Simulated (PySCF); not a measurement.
# How long does B3LYP take for C2H2F3O2?

C2H2F3O2 (SMILES OC(=[OH+])C(F)(F)F) has 9 atoms, and is taken here with a charge of +1 and with spin multiplicity 1. A run at the B3LYP-D3(BJ)/def2-TZVP level (229 basis functions) took 9.5 s in PySCF, on 1 thread of an Arm Neoverse V1.

Neighbour distances: C–F 1.30 to 1.33 Å, C–O 1.26 Å, C–C 1.56 Å, O–H 0.98 Å. Single points, computed with PySCF 2.14.0 (with in-house routines). Settings: def2-TZVP (229 functions); density fitting. Each one ran with 1 thread of an Arm Neoverse V1.
- BP86-D3(BJ): 21 s; energy −527.32494 hartree, HOMO–LUMO gap 5.84 eV
- HF: 3.4 s; energy −524.89260 hartree, HOMO–LUMO gap 18.13 eV
- B3LYP-D3(BJ): 9.5 s; energy −527.32092 hartree, HOMO–LUMO gap 8.25 eV
- PBE0-D3(BJ): 9.4 s; energy −526.79712 hartree, HOMO–LUMO gap 8.79 eV

With matching settings and hardware, PBE0-D3(BJ) took about 0.45 times as long as BP86-D3(BJ). A ratio under one can come from fewer iterations or a quieter host.

Each time is the wall time of a single run on a host shared with other jobs, which makes it rough. Results belong to these settings; their convergence is not shown here.
